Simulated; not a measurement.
# The cost of calculations on C2HGaO

C2HGaO has 5 atoms, and is taken here with a charge of −1 and with spin multiplicity 2. A run at the CCSD(T)/def2-SVPD level (109 basis functions) needed 49 s, on 2 threads of an Arm Neoverse V1.

Neighbour distances: Ga–C 2.09 Å, C–O 1.20 Å, C–C 1.31 Å, C–H 1.09 Å. Single points, computed with an electronic-structure code. Settings: unrestricted. Each one ran with 2 threads of an Arm Neoverse V1.
- PBE0 (def2-TZVPD, 177 functions; also forces): 12 s; energy −2076.51180 hartree
- MP2 (def2-TZVPPD, 185 functions; 12 frozen orbitals): 19 s; energy −2075.20736 hartree, correlation energy −0.75058 hartree
- CCSD(T) (def2-SVPD, 109 functions; 12 frozen orbitals): 49 s; energy −2074.72513 hartree, correlation energy −0.69159 hartree

No ratio to PBE0/def2-TZVPD is drawn for MP2/def2-TZVPPD or CCSD(T)/def2-SVPD, since the runs differ in settings. The highest filled level lies above zero in at least one run, where the extra charge is then held only by the finite basis.

The CCSD(T)/def2-SVPD run was launched with `dft run input.yaml --threads 2 --pin off --max-ram 4350MiB --events-out events.jsonl --progress --plain --runs-dir runs`.

Each time is the wall time of a single run on a host shared with other jobs, which makes it rough. The times of the program are those of a development build of December 2026. Unless noted, its times include a search for a lower state from other starts. Results belong to these settings; their convergence is not shown here.
